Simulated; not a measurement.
C3H7B: results and run times by method

C3H7B (SMILES B1CCC1) has 11 atoms, and is taken here as neutral and with spin multiplicity 1. A geometry optimisation at the PBE0-D4/def2-SVP level (91 basis functions) took 83 s, on 1 thread of an Intel Xeon Platinum 8259CL (Cascade Lake). Every run below took under five minutes.

Neighbour distances at the start: C–C 1.56 Å, B–C 1.58 Å, C–H 1.11 Å, B–H 1.22 Å. Geometry optimisation, run with an electronic-structure code. Settings: def2-SVP (91 functions). PBE0-D4 took 83 s on 1 thread of an Intel Xeon Platinum 8259CL (Cascade Lake). Result: energy −143.05576 hartree, dipole 0.52 D.

Neighbour distances at the start: C–C 1.46 to 1.49 Å, B–C 1.56 to 1.59 Å, C–H 1.05 to 1.19 Å, B–H 1.24 Å. Geometry optimisation, computed with an electronic-structure code. Settings: def2-SVP (91 functions). PBE-D4 took 22 s on 2 threads of an Arm Neoverse V1. Result: energy −143.02225 hartree, dipole 0.61 D.

The PBE0-D4 run was launched with:
    dft run input.yaml --threads 1 --pin off --max-ram 2560MiB --backend cpu --events-out ev --progress --plain --runs-dir out

Each time is the wall time of a single run on a shared host, where other jobs can slow it. The times of the program are those of a development build of December 2026. Unless noted, its times include a search for a lower state from other starts. Results belong to these settings; their convergence is not shown here.
